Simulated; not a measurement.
# Si3H3F: results and run times by method

Si3H3F (SMILES F[SiH2][SiH]=[Si]) has 7 atoms, and is taken here as neutral and with spin multiplicity 1. A run at the r²SCAN-D4/def2-SVP level (83 basis functions) took 1.4 s, on 2 threads of an Intel Xeon Platinum 8259CL (Cascade Lake). Every run below took under ten seconds.

Neighbour distances: Si–Si 2.20 to 2.28 Å, Si–F 1.63 Å, Si–H 1.47 to 1.50 Å. Single points, run with an electronic-structure code. Hardware for each run: 2 threads of an Intel Xeon Platinum 8259CL (Cascade Lake).
- r²SCAN-D4 (def2-SVP, 83 functions; no search from other starts): 1.4 s; energy −969.59145 hartree, HOMO–LUMO gap 1.10 eV
- HF (STO-3G, 35 functions): 0.28 s; energy −956.44817 hartree

No cost ratio is given, since the runs differ in settings.

The r²SCAN-D4/def2-SVP run was launched with `dft run input.yaml --threads 2 --pin off --max-ram 4350MiB --events-out events.jsonl --progress --plain --runs-dir runs`.

Times are wall-clock times, each measured once on a host shared with other jobs, which makes it rough. The program was a development build of December 2026, and later builds may differ in speed. Unless noted, its times include a search for a lower state from other starts. The results hold for the settings shown, and need not be converged.
